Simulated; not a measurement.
# What r²SCAN and CCSD(T) cost for C5H6SSe

C5H6SSe (SMILES Cc1ccc([SeH])s1) has 13 atoms, and is taken here as neutral and with spin multiplicity 1. A run at the CCSD(T)/def2-SVP level (150 basis functions) finished in 11 s, on 4 threads of an AMD EPYC 9R45 (Zen 5).

Neighbour distances include: C–Se 1.89 Å, C–S 1.73 Å, C–C 1.37 to 1.49 Å, Se–H 1.48 Å. Single points, computed with an electronic-structure code. Hardware for each run: 4 threads of an AMD EPYC 9R45 (Zen 5).

| Method | Basis | Energy (hartree) | Correlation energy (hartree) | Wall time | Notes |
| --- | --- | --- | --- | --- | --- |
| MP2 | def2-TZVPP (329 functions) | −2991.52781 | −1.26069 | 3.9 s | 19 frozen orbitals |
| CCSD(T) | def2-SVP (150 functions) | −2990.74243 | −1.12469 | 11 s | 19 frozen orbitals |

No cost ratio is given, since the runs differ in settings.

Another geometry was used too. Neighbour distances include: C–Se 1.90 Å, C–S 1.74 Å, C–C 1.36 to 1.49 Å, Se–H 1.45 Å. Single point, run with an electronic-structure code. Settings: def2-SVP (150 functions); no search from other starts. r²SCAN-D4 took 0.74 s on 4 threads of an AMD EPYC 9R45 (Zen 5). Result: energy −2993.17029 hartree.

The CCSD(T)/def2-SVP run was launched with `dft run input.yaml --threads 4 --pin off --max-ram 7830MiB --events-out events.jsonl --progress --plain --runs-dir runs`.

Each time is the wall time of a single run on a shared host, where other jobs can slow it. The program was a development build of December 2026, and later builds may differ in speed. Unless noted, its times include a search for a lower state from other starts. The results hold for the settings shown, and need not be converged.
